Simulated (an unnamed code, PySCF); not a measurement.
# What CCSD(T) cost for C2H9ClOSi2

C2H9ClOSi2 (SMILES CC[SiH](Cl)O[SiH3]) has 15 atoms, and is taken here as neutral and with spin multiplicity 1. A run at the CCSD(T)/def2-SVP level (141 basis functions) finished in 24 s in the unnamed code, on 4 threads of an Arm Neoverse V1.

Neighbour distances include: Si–Cl 2.10 Å, Si–O 1.67 to 1.68 Å, Si–C 1.87 Å, C–C 1.53 Å. Single points, run with the unnamed code. Each run used 4 threads of an Arm Neoverse V1.
- MP2 (def2-TZVPP, 345 functions; 18 frozen orbitals): 15 s; energy −1194.49014 hartree, correlation energy −1.02340 hartree
- CCSD(T) (def2-SVP, 141 functions; 18 frozen orbitals): 24 s; energy −1193.81019 hartree, correlation energy −0.89695 hartree

No ratio is drawn from the two times, since the runs differ in settings.

Another geometry was used too. Neighbour distances include: Si–Cl 2.08 Å, Si–O 1.65 to 1.66 Å, Si–C 1.86 Å, C–C 1.53 Å. Single points, computed with PySCF 2.14.0 (with in-house routines). Settings: density fitting. Each one ran with 1 thread of an AMD EPYC.
- TPSS-D3(BJ) (6-31+G*, 138 functions): energy −1196.23448 hartree, HOMO–LUMO gap 6.38 eV, dipole 1.81 D
- B3LYP-D3(BJ) (def2-TZVP, 258 functions): energy −1196.37589 hartree, HOMO–LUMO gap 7.93 eV, dipole 1.61 D

The CCSD(T)/def2-SVP run was launched with `dft run input.yaml --threads 4 --pin off --max-ram 7830MiB --events-out events.jsonl --progress --plain --runs-dir runs`.

Each time is the wall time of a single run on a host shared with other jobs, which makes it rough. The unnamed code was a development build of December 2026, and later builds may differ in speed. Unless noted, its times include a search for a lower state from other starts. The results hold for the settings shown, and need not be converged.
